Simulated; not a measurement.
# How long does r²SCAN take for Si4H4?

Si4H4 (SMILES [SiH]#[Si][SiH]=[SiH2]) has 8 atoms, and is taken here as neutral and with spin multiplicity 1. A run at the r²SCAN-D4/def2-SVP level (92 basis functions) needed 5.4 s, on 1 thread of an Intel Xeon at 2.5 GHz (Skylake/Cascade Lake).

Neighbour distances: Si–Si 2.21 to 2.26 Å, Si–H 1.50 to 1.52 Å. Single points, run with an electronic-structure code. Hardware for each run: 1 thread of an Intel Xeon at 2.5 GHz (Skylake/Cascade Lake).

| Method | Basis | Energy (hartree) | HOMO–LUMO gap (eV) | Wall time | Notes |
| --- | --- | --- | --- | --- | --- |
| r²SCAN-D4 | def2-SVP (92 functions) | −1159.71948 | 1.03 | 5.4 s | no search from other starts |
| HF | STO-3G (40 functions) | −1144.44069 | – | 1.6 s |  |

No cost ratio is given, since the runs differ in settings.

The r²SCAN-D4/def2-SVP run was launched with `dft run input.yaml --threads 1 --pin off --max-ram 2610MiB --events-out events.jsonl --progress --plain --runs-dir runs`.

Each time is the wall time of a single run on a host shared with other jobs, which makes it rough. The program was a development build of December 2026, and later builds may differ in speed. Unless noted, its times include a search for a lower state from other starts. Results belong to these settings; their convergence is not shown here.
